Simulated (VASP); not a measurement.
# Timings for La2Y2O: PBE and r²SCAN

The system is a crystal of composition La2Y2O. A run at the r²SCAN level (5 atoms, 12×12×4 k mesh) took 34 min in VASP, with 1 MPI rank on an Intel Xeon.

Cell: 5 atoms, space group P3m1, edges of 3.734, 3.734 and 12.213 Å, angles of 90°, 90° and 120°, 29.49 Å³ per atom. Single points with forces and stress, run with VASP 6.6.1. Settings: a 12×12×4 k mesh; no spin polarisation.

| Method | Basis | Gap (eV) | Pressure (GPa) | Largest force (eV/Å) | Wall time | Hardware | Notes |
| --- | --- | --- | --- | --- | --- | --- | --- |
| PBE | PAW (La, O, Y_sv), 520 eV | none | 0.0 | 0.008 | 9.6 min | 1 MPI rank, AMD EPYC (Zen 5) |  |
| r²SCAN | PAW (La, O, Y_sv), 660 eV | none | 0.0 | 0.091 | 34 min | 1 MPI rank, Intel Xeon | also fields on a grid |

No cost ratio is given, since the runs differ in hardware and settings. The time of r²SCAN includes a first step with PBE, which took 12 min.

Each step of the r²SCAN run was launched with `mpirun -np 1 vasp_std > vasp.out`.

Times are wall-clock times, each measured once on a host shared with other jobs, which makes it rough. The results hold for the settings shown, and need not be converged.
